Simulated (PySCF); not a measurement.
# The cost of calculations on C4H5BO2

C4H5BO2 (SMILES C=CC#CB(O)O) has 12 atoms, and is taken here as neutral and with spin multiplicity 1. An NMR calculation at the BHandHLYP/pcSseg-1 level (144 basis functions) needed 11 s in PySCF, on 1 thread of an Arm Neoverse V2. Every run below took under a minute.

Neighbour distances include: B–O 1.36 Å, C–C 1.22 to 1.42 Å, B–C 1.54 Å, O–H 0.96 Å. NMR calculations, run with PySCF 2.14.0 (with in-house routines). Settings: pcSseg-1 (144 functions); density fitting. Each run used 1 thread of an Arm Neoverse V2.

| Method | Mean C shielding (ppm) | Mean H shielding (ppm) | HOMO–LUMO gap (eV) | Wall time |
| --- | --- | --- | --- | --- |
| LDA | 58.2 | 25.90 | 3.81 | 12 s |
| BP86 | 63.9 | 26.53 | 3.84 | 15 s |
| BHandHLYP | 67.0 | 26.71 | 7.69 | 11 s |
| CAM-B3LYP | 64.3 | 26.57 | 8.11 | 15 s |
| LC-ωPBE | 68.1 | 26.44 | 10.54 | 18 s |

On like hardware and at like settings, LC-ωPBE took about 1.5 times as long as LDA.

Times are wall-clock times, each measured once on a shared host, where other jobs can slow it. The results hold for the settings shown, and need not be converged.
